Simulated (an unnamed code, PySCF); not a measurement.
# How long does PBE0 take for C4H8Si2?

C4H8Si2 (SMILES C=C[SiH2]C#C[SiH3]) has 14 atoms, and is taken here as neutral and with spin multiplicity 1. An NMR calculation at the PBE0/pcSseg-1 level (156 basis functions) took 26 s in PySCF, on 1 thread of an Arm Neoverse N1.

Neighbour distances: Si–C 1.85 to 1.88 Å, C–C 1.21 to 1.32 Å, Si–H 1.47 Å, C–H 1.08 Å. NMR calculations, computed with PySCF 2.14.0 (with in-house routines). Settings: density fitting. Hardware for each run: 1 thread of an Arm Neoverse N1.
- OPBE (6-31G*, 108 functions): 22 s; mean C shielding 84.6 ppm, mean H shielding 27.17 ppm, HOMO–LUMO gap 5.26 eV
- PBE0 (pcSseg-1, 156 functions; also field gradients): 26 s; mean C shielding 58.3 ppm, mean H shielding 26.58 ppm, HOMO–LUMO gap 7.26 eV

No ratio is drawn from the two times, since the runs differ in settings.

Another geometry was used too. Neighbour distances: Si–C 1.85 to 1.89 Å, C–C 1.21 to 1.32 Å, Si–H 1.47 Å, C–H 1.08 Å. Single point, computed with the unnamed code. Settings: def2-SVP (132 functions); no search from other starts. r²SCAN-D4 result: energy −735.68976 hartree.

The r²SCAN-D4/def2-SVP run was launched with `dft run input.yaml --threads 4 --pin off --max-ram 7830MiB --events-out events.jsonl --progress --plain --runs-dir runs`.

Times are wall-clock times, each measured once on a host shared with other jobs, which makes it rough. Results belong to these settings; their convergence is not shown here.
